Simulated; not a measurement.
C2H5BS: results and run times by method

C2H5BS has 9 atoms, and is taken here as neutral and with spin multiplicity 1. A run at the CCSD(T)/def2-TZVPP level (205 basis functions) took 48 s, on 2 threads of an AMD EPYC 7B13 (Zen 3). Every run below took under a minute.

Neighbour distances include: B–S 1.78 Å, C–C 1.34 Å, B–C 1.54 Å, S–H 1.34 Å. Single points, computed with an electronic-structure code. Settings: def2-TZVPP (205 functions). Hardware for each run: 2 threads of an AMD EPYC 7B13 (Zen 3).

Method     Energy (hartree)  Correlation energy (hartree)  HOMO–LUMO gap (eV)  Wall time  Notes
PBE-D4     −501.99572        –                             –                   1.8 s
r²SCAN-D4  −502.22173        –                             –                   3.6 s
B3LYP-D4   −502.35598        –                             –                   2.2 s
PBE0-D4    −502.04523        –                             6.03                2.3 s
ωB97M-V    −502.23612        –                             –                   7.0 s
CCSD(T)    −501.59723        −0.67489                      –                   48 s       8 frozen orbitals

On like hardware and at like settings, r²SCAN-D4 took about 2.0 times as long as PBE-D4, ωB97M-V about 3.9 times and CCSD(T) about 26 times.

The CCSD(T) run was launched with:
    dft run in.yaml --threads 2 --pin off --events-out ev --progress --plain --max-ram 4352MiB

Each time is the wall time of a single run on a host shared with other jobs, which makes it rough. The program was a development build of December 2026, and later builds may differ in speed. Unless noted, its times include a search for a lower state from other starts. The results hold for the settings shown, and need not be converged.
